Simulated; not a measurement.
# CH3BFNOS: results and run times by method

CH3BFNOS (SMILES OC1(S)NB1F) has 9 atoms, and is taken here as neutral and with spin multiplicity 1. A run at the CCSD(T)/def2-TZVPP level (239 basis functions) finished in 2.4 min, on 4 threads of a virtual AMD Turin. Every run below took under five minutes.

Neighbour distances include: C–S 1.82 Å, C–O 1.40 Å, B–F 1.31 Å, C–N 1.45 Å. Single points, run with an electronic-structure code. Hardware for each run: 4 threads of a virtual AMD Turin.

| Method | Basis | Energy (hartree) | Correlation energy (hartree) | HOMO–LUMO gap (eV) | Dipole (D) | Wall time | Notes |
| --- | --- | --- | --- | --- | --- | --- | --- |
| LDA | def2-TZVPP (239 functions) | −689.34194 | – | 4.64 | – | 1.8 s |  |
| BLYP-D4 | def2-TZVPP (239 functions) | −692.89420 | – | 4.62 | – | 2.8 s |  |
| B97M-V | def2-TZVPP (239 functions) | −692.78166 | – | 5.24 | – | 6.5 s |  |
| r²SCAN-D4 | def2-TZVPP (239 functions) | −692.76881 | – | 5.31 | 0.55 | 3.9 s | also forces |
| BHLYP-D4 | def2-TZVPP (239 functions) | −692.80044 | – | 8.80 | – | 3.3 s |  |
| HSE06-D4 | def2-TZVPP (239 functions) | −692.47016 | – | 6.10 | – | 3.2 s |  |
| PBE0-D4 | def2-TZVPP (239 functions) | −692.49146 | – | 6.88 | – | 3.4 s |  |
| PBE-QIDH | def2-TZVPP (239 functions) | −692.35552 | – | – | – | 7.0 s | 10 frozen orbitals |
| MP2 | def2-QZVPP (445 functions) | −691.97328 | −1.21023 | – | – | 23 s | 10 frozen orbitals |
| RPA@PBE | def2-TZVPP (239 functions) | −692.40691 | −1.73810 | – | – | 6.5 s | 10 frozen orbitals |
| CCSD(T) | def2-TZVPP (239 functions) | −691.93004 | −1.19167 | – | – | 2.4 min | 10 frozen orbitals |

On like hardware and at like settings, PBE-QIDH/def2-TZVPP took about 3.9 times as long as LDA/def2-TZVPP, RPA@PBE/def2-TZVPP about 3.6 times and CCSD(T)/def2-TZVPP about 78 times. No ratio to LDA/def2-TZVPP is drawn for r²SCAN-D4/def2-TZVPP or MP2/def2-QZVPP, since the runs differ in settings.

Times are wall-clock times, each measured once on a shared host, where other jobs can slow it. The times of the program are those of a development build of December 2026. Unless noted, its times include a search for a lower state from other starts. The results hold for the settings shown, and need not be converged.
